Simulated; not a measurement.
# How long does PBE0 take for C32H12F4FeN8?

C32H12F4FeN8 has 57 atoms, and is taken here with a charge of −1 and with spin multiplicity 2. A run at the PBE0-D4/def2-SVP level (707 basis functions) needed 30 s, on one NVIDIA H100 GPU and 4 threads of an AMD EPYC 7R13 (Zen 3).

Neighbour distances include: Fe–N 1.93 Å, C–F 1.34 to 1.35 Å, C–N 1.32 to 1.39 Å, C–C 1.40 to 1.46 Å. Single points, computed with an electronic-structure code. Settings: def2-SVP (707 functions); unrestricted; no search from other starts; density fitting. Each run used one NVIDIA H100 GPU and 4 threads of an AMD EPYC 7R13 (Zen 3).

| Method | Energy (hartree) | Wall time | Notes |
| --- | --- | --- | --- |
| PBE-D4 | −3323.96993 | 24 s | started from an earlier run |
| r²SCAN-D4 | −3325.34991 | 24 s | started from an earlier run |
| PBE0-D4 | −3323.98512 | 30 s |  |

No ratio to PBE-D4 is drawn for r²SCAN-D4 or PBE0-D4, because of different settings or a start from an earlier run. ⟨S²⟩ of the unrestricted determinant reaches 1.66, against 0.75 for a pure spin state.

The PBE0-D4 run was launched with `dft run in.yaml --threads 4 --pin off --events-out ev --progress --plain --max-ram 66560MiB --backend cuda --devices 0, --max-vram 37GiB`.

Times are wall-clock times, each measured once on a shared host, where other jobs can slow it. Other jobs may have used the GPU too. The times of the program are those of a development build of December 2026. The results hold for the settings shown, and need not be converged.
